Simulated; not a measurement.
# AlH4O2: results and run times by method

AlH4O2 has 7 atoms, and is taken here with a charge of +1 and with spin multiplicity 1. A run at the CCSD(T)/def2-TZVPP level (160 basis functions) needed 18 s, on 2 threads of an Arm Neoverse V1. Every run below took under a minute.

Neighbour distances: Al–O 1.90 Å, O–O 1.42 Å, Al–H 1.55 to 1.56 Å, O–H 0.97 Å. Single points, run with an electronic-structure code. Settings: def2-TZVPP (160 functions). Each run used 2 threads of an Arm Neoverse V1.
- PBE-D4: 1.4 s; energy −394.69759 hartree
- r²SCAN-D4: 3.0 s; energy −394.88803 hartree
- B3LYP-D4: 1.9 s; energy −395.02383 hartree
- PBE0-D4: 1.8 s; energy −394.71542 hartree, HOMO–LUMO gap 7.65 eV
- ωB97M-V: 6.0 s; energy −394.92452 hartree
- CCSD(T) (7 frozen orbitals): 18 s; energy −394.30124 hartree, correlation energy −0.59873 hartree

On like hardware and at like settings, r²SCAN-D4 took about 2.1 times as long as PBE-D4, ωB97M-V about 4.3 times and CCSD(T) about 13 times.

The CCSD(T) run was launched with `dft run in.yaml --threads 2 --pin off --events-out ev --progress --plain --max-ram 4352MiB`.

Each time is the wall time of a single run on a host shared with other jobs, which makes it rough. The program was a development build of December 2026, and later builds may differ in speed. Unless noted, its times include a search for a lower state from other starts. Results belong to these settings; their convergence is not shown here.
